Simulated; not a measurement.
C5H6BOP: results and run times by method

C5H6BOP (SMILES Bc1cpcc(O)c1) has 14 atoms, and is taken here as neutral and with spin multiplicity 1. A run at the CCSD(T)/def2-SVP level (146 basis functions) needed 2.4 min, on 2 threads of an AMD EPYC (Zen 3). Every run below took under five minutes.

Neighbour distances include: C–P 1.74 Å, C–O 1.36 Å, C–C 1.40 to 1.41 Å, B–C 1.55 Å. Single points, run with an electronic-structure code. Each run used 2 threads of an AMD EPYC (Zen 3).

Method   Basis                       Energy (hartree)  Correlation energy (hartree)  Wall time  Notes
MP2      def2-TZVPP (343 functions)  −634.47070        −1.26671                      71 s       12 frozen orbitals
CCSD(T)  def2-SVP (146 functions)    −633.88063        −1.12467                      2.4 min    12 frozen orbitals

No ratio is drawn from the two times, since the runs differ in settings.

Another geometry was used too. Neighbour distances include: C–P 1.73 Å, C–O 1.36 Å, C–C 1.39 to 1.40 Å, B–C 1.55 Å. Single point, computed with an electronic-structure code. Settings: def2-SVP (146 functions); no search from other starts. r²SCAN-D4 took 12 s on 2 threads of an AMD EPYC (Zen 3). Result: energy −635.01896 hartree, HOMO–LUMO gap 3.16 eV.

The CCSD(T)/def2-SVP run was launched with:
    dft run input.yaml --threads 2 --pin off --max-ram 5220MiB --events-out events.jsonl --progress --plain --runs-dir runs

Times are wall-clock times, each measured once on a host shared with other jobs, which makes it rough. The times of the program are those of a development build of December 2026. Unless noted, its times include a search for a lower state from other starts. The results hold for the settings shown, and need not be converged.
